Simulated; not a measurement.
# Timings for Rb3NbTe4: PBEsol and r²SCAN

The system is a crystal of composition Rb3NbTe4. A relaxation of cell and atoms at the r²SCAN+rVV10 level (8 atoms, 6×6×6 k mesh) finished in 2.1 min, on 4 threads of an Arm Neoverse V1.

Starting cell: 8 atoms, space group R-3m, edges of 19.868 Å, angles of 11.4°, 33.42 Å³ per atom. Relaxation of cell and atoms, computed with an electronic-structure code. Settings: plane waves to 500 eV with PAW; a 6×6×6 k mesh; no spin polarisation. r²SCAN+rVV10 took 2.1 min on 4 threads of an Arm Neoverse V1. Result: relaxed volume 34.67 Å³/atom, no gap.

Starting cell: 8 atoms, space group P1, edges of 19.785, 19.720 and 19.791 Å, angles of 11.4°, 32.76 Å³ per atom. Relaxation of cell and atoms, run with an electronic-structure code. Further output: fields on a grid. Settings: plane waves to 420 eV with PAW; a 6×6×6 k mesh; no spin polarisation. PBEsol took 13 min on 4 threads of an Arm Neoverse V1. Result: relaxed volume 33.19 Å³/atom, no gap.

The r²SCAN+rVV10 run was launched with `dft run input.yaml --threads 4 --pin off --max-ram 4608MiB --backend cpu --events-out ev --progress --plain --runs-dir out`.

Each time is the wall time of a single run on a host shared with other jobs, which makes it rough. The times of the program are those of a development build of December 2026. Results belong to these settings; their convergence is not shown here.
